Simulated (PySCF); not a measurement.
# C5H18Si4 at 2 levels of theory: results, times and hardware

C5H18Si4 (SMILES [SiH3][SiH2][SiH]([SiH3])C1CCCC1) has 27 atoms, and is taken here as neutral and with spin multiplicity 1. An NMR calculation at the PBE0/pcSseg-1 level (271 basis functions) took 2.5 min in PySCF, on 1 thread of an Arm Neoverse N1.

Neighbour distances include: Si–Si 2.34 to 2.35 Å, Si–C 1.90 Å, C–C 1.53 to 1.55 Å, Si–H 1.50 Å. NMR calculations, computed with PySCF 2.14.0 (with in-house routines). Settings: pcSseg-1 (271 functions); density fitting. Each run used 1 thread of an Arm Neoverse N1.

| Method | Mean C shielding (ppm) | Mean H shielding (ppm) | HOMO–LUMO gap (eV) | Wall time | Notes |
| --- | --- | --- | --- | --- | --- |
| CAM-B3LYP | 153.5 | 28.90 | 9.44 | 3.4 min |  |
| PBE0 | 155.1 | 28.76 | 7.17 | 2.5 min | also field gradients |

No ratio is drawn from the two times, since the runs differ in settings.

Each time is the wall time of a single run on a shared host, where other jobs can slow it. Results belong to these settings; their convergence is not shown here.
